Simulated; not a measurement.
# Timings for V2B2: PBE, RPA@PBE and more

V2B2 has 4 atoms, and is taken here as neutral and with spin multiplicity 5, which need not be its ground state. A run at the RPA@PBE/def2-TZVP level (152 basis functions) needed 2.1 s, on 4 threads of an AMD EPYC 9R45 (Zen 5), building on an earlier run. Every run below took under a minute.

Neighbour distances: V–V 2.08 Å, V–B 2.05 Å, B–B 1.63 Å. Single points, computed with an electronic-structure code. Settings: def2-TZVP (152 functions); unrestricted; no search from other starts; started from an earlier run. Each one ran with 4 threads of an AMD EPYC 9R45 (Zen 5).

| Method | Energy (hartree) | Correlation energy (hartree) | Wall time | Notes |
| --- | --- | --- | --- | --- |
| PBE-D4 | −1937.01373 | – | 1.6 s |  |
| revPBE-D4 | −1937.33738 | – | 1.6 s |  |
| r²SCAN-D4 | −1937.41709 | – | 7.5 s |  |
| HF | −1934.82447 | – | 7.5 s |  |
| BHLYP-D4 | −1937.30078 | – | 5.5 s |  |
| PBE0-D4 | −1936.97629 | – | 4.1 s |  |
| ωB97M-V | −1937.27883 | – | 16 s |  |
| PBE-QIDH | −1936.63493 | – | 4.3 s | 12 frozen orbitals |
| RPA@PBE | −1936.28414 | −1.73932 | 2.1 s | 12 frozen orbitals |

No ratio to PBE-D4 is drawn for the higher levels, because of a start from an earlier run. ⟨S²⟩ of the unrestricted determinant reaches 7.79, against 6.00 for a pure spin state.

The RPA@PBE run was launched with `dft run in.yaml --threads 4 --pin off --events-out ev --progress --plain --max-ram 3916MiB`.

Times are wall-clock times, each measured once on a host shared with other jobs, which makes it rough. The program was a development build of December 2026, and later builds may differ in speed. The results hold for the settings shown, and need not be converged.
